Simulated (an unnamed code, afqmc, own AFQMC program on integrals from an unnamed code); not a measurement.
# The cost of calculations on Al2H2

Al2H2 has 4 atoms, and is taken here as neutral and with spin multiplicity 5, which need not be its ground state. A run at the CCSD(T)/def2-QZVPP level (200 basis functions) finished in 25 s in the unnamed code, on 4 threads of an Arm Neoverse V2.

Neighbour distances: Al–Al 2.30 Å, Al–H 1.57 Å. Single points, computed with the unnamed code.

| Method | Basis | Energy (hartree) | Correlation energy (hartree) | Wall time | Hardware | Notes |
| --- | --- | --- | --- | --- | --- | --- |
| PBE | cc-pVDZ (46 functions) | −485.53148 | – | 2.3 s | 1 thread, Arm Neoverse V1 | unrestricted |
| revPBE | cc-pVDZ (46 functions) | −485.70965 | – | 2.3 s | 1 thread, Arm Neoverse V1 | unrestricted |
| B97M-V | cc-pVDZ (46 functions) | −485.69004 | – | 11 s | 1 thread, Arm Neoverse V1 | unrestricted |
| r²SCAN | cc-pVDZ (46 functions) | −485.75264 | – | 3.3 s | 1 thread, AMD EPYC 7R13 (Zen 3) | unrestricted |
| HF | cc-pVDZ (46 functions) | −484.76589 | – | 0.66 s | 1 thread, Arm Neoverse V1 | unrestricted |
| B3LYP | cc-pVDZ (46 functions) | −485.83741 | – | 1.7 s | 1 thread, Arm Neoverse V1 | unrestricted |
| PBE0 | cc-pVDZ (46 functions) | −485.57319 | – | 1.2 s | 1 thread, AMD EPYC 7R13 (Zen 3) | unrestricted |
| ωB97M-V | cc-pVDZ (46 functions) | −485.73682 | – | 4.8 s | 1 thread, AMD EPYC 7R13 (Zen 3) | unrestricted |
| B2PLYP | cc-pVDZ (46 functions) | −485.54297 | – | 1.9 s | 1 thread, Arm Neoverse V1 | 10 frozen orbitals; unrestricted |
| MP2 | 6-31G (30 functions) | −484.73259 | −0.05768 | 0.91 s | 1 thread, Intel Xeon at 2.5 GHz | 10 frozen orbitals; restricted open-shell; no search from other starts |
| RPA@PBE | cc-pVDZ (46 functions) | −484.98648 | −0.25114 | 3.8 s | 1 thread, Arm Neoverse V1 | 10 frozen orbitals; unrestricted |
| SC-NEVPT2(4,7) | 6-31G (30 functions) | −484.73769 | – | 1.4 s | 1 thread, Arm Neoverse V1 | frozen core; restricted open-shell |
| CCSD(T) | cc-pVDZ (46 functions) | −484.89227 | −0.12638 | 4.0 s | 1 thread, Arm Neoverse V1 | 10 frozen orbitals; unrestricted; also forces |
| CCSD(T) | def2-QZVPP (200 functions) | −484.94602 | −0.15025 | 25 s | 4 threads, Arm Neoverse V2 | 10 frozen orbitals; unrestricted |
| CCSDT(Q) | cc-pVDZ (46 functions) | −484.89484 | −0.12894 | 13 s | 1 thread, Arm Neoverse V1 | 10 frozen orbitals; unrestricted |
| CCSDTQ | 6-31G (30 functions) | −484.77038 | −0.09058 | 13 s | 1 × NVIDIA H100 + 1 thread, AMD EPYC 7R13 (Zen 3) | 10 frozen orbitals; unrestricted |
| full CI | 6-31G (30 functions) | −484.77037 | – | 1.8 min | 1 thread, Intel Xeon at 2.5 GHz | 10 frozen orbitals; restricted open-shell |

No ratio to PBE/cc-pVDZ is drawn for the higher levels, because of different hardware or settings or searches for a lower state. CCSDT(Q)/cc-pVDZ lies 2.57 millihartree below CCSD(T)/cc-pVDZ. The T1 diagnostic reaches 0.059, so coupled cluster is less dependable here than usual.

The geometry is the same as above. Single point, computed with afqmc (an in-house AFQMC program). Settings: cc-pVDZ (46 functions); unrestricted; 8 correlated electrons; integrals made beforehand. AFQMC/CISD (phaseless, with the CISD trial state; statistical error 0.12 millihartree) result: energy −484.89313 hartree.

The CCSD(T)/def2-QZVPP run was launched with `dft run in.yaml --threads 4 --pin off --events-out ev --progress --plain --max-ram 9574MiB`.

Times are wall-clock times, each measured once on a shared host, where other jobs can slow it. Other jobs may have used the GPU too. The times of the unnamed code are those of a development build of December 2026. Unless noted, its times include a search for a lower state from other starts. Results belong to these settings; their convergence is not shown here.
